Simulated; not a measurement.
C4H8FN at 3 levels of theory: results, times and hardware

C4H8FN (SMILES NC1CC(F)C1) has 14 atoms, and is taken here as neutral and with spin multiplicity 1. A run at the CCSD(T)/def2-SVP level (124 basis functions) finished in 33 s, on 2 threads of an Intel Xeon Platinum 8488C (Sapphire Rapids).

Neighbour distances include: C–F 1.38 Å, C–N 1.45 Å, C–C 1.53 to 1.57 Å, N–H 1.02 Å. Single points, computed with an electronic-structure code. Each run used 2 threads of an Intel Xeon Platinum 8488C (Sapphire Rapids).

Method   Basis                       Energy (hartree)  Correlation energy (hartree)  Wall time  Notes
MP2      def2-TZVPP (298 functions)  −311.23981        −1.13752                      15 s       6 frozen orbitals
CCSD(T)  def2-SVP (124 functions)    −310.73350        −0.99183                      33 s       6 frozen orbitals

No cost ratio is given, since the runs differ in settings.

Another geometry was used too. Neighbour distances include: C–F 1.37 Å, C–N 1.44 Å, C–C 1.53 to 1.56 Å, N–H 1.01 Å. Single point, computed with an electronic-structure code. Settings: def2-SVP (124 functions); no search from other starts. r²SCAN-D4 took 1.8 s on 2 threads of an Intel Xeon at 2.7 GHz. Result: energy −311.39223 hartree.

The CCSD(T)/def2-SVP run was launched with:
    dft run input.yaml --threads 2 --pin off --max-ram 5220MiB --events-out events.jsonl --progress --plain --runs-dir runs

Times are wall-clock times, each measured once on a shared host, where other jobs can slow it. The times of the program are those of a development build of December 2026. Unless noted, its times include a search for a lower state from other starts. The results hold for the settings shown, and need not be converged.
